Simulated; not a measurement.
# C2H7B at 4 levels of theory: results, times and hardware

C2H7B has 10 atoms, and is taken here with a charge of +1 and with spin multiplicity 2. A run at the PBE0-D4/def2-TZVP level (135 basis functions) needed 3.0 s, on 4 threads of an Arm Neoverse V2, building on an earlier run. Every run below took under ten seconds.

Neighbour distances: C–C 1.56 Å, B–C 1.56 Å, C–H 1.10 Å, B–H 1.21 Å. Single points, run with an electronic-structure code. Settings: no search from other starts. Each one ran with 4 threads of an Arm Neoverse V2.
- PBE-D4 (def2-TZVP, 135 functions; unrestricted; started from an earlier run): 3.1 s; energy −104.71624 hartree
- r²SCAN-D4 (def2-TZVP, 135 functions; unrestricted; started from an earlier run): 6.0 s; energy −104.80504 hartree
- B3LYP (6-31G*, 56 functions; restricted open-shell; density fitting): 0.65 s; energy −104.84933 hartree
- PBE0-D4 (def2-TZVP, 135 functions; unrestricted; started from an earlier run): 3.0 s; energy −104.73482 hartree

No ratio to PBE-D4/def2-TZVP is drawn for r²SCAN-D4/def2-TZVP, B3LYP/6-31G* or PBE0-D4/def2-TZVP, because of different settings or a start from an earlier run.

The PBE0-D4/def2-TZVP run was launched with `dft run in.yaml --threads 4 --pin off --events-out ev --progress --plain --max-ram 3916MiB`.

Each time is the wall time of a single run on a host shared with other jobs, which makes it rough. The program was a development build of December 2026, and later builds may differ in speed. The results hold for the settings shown, and need not be converged.
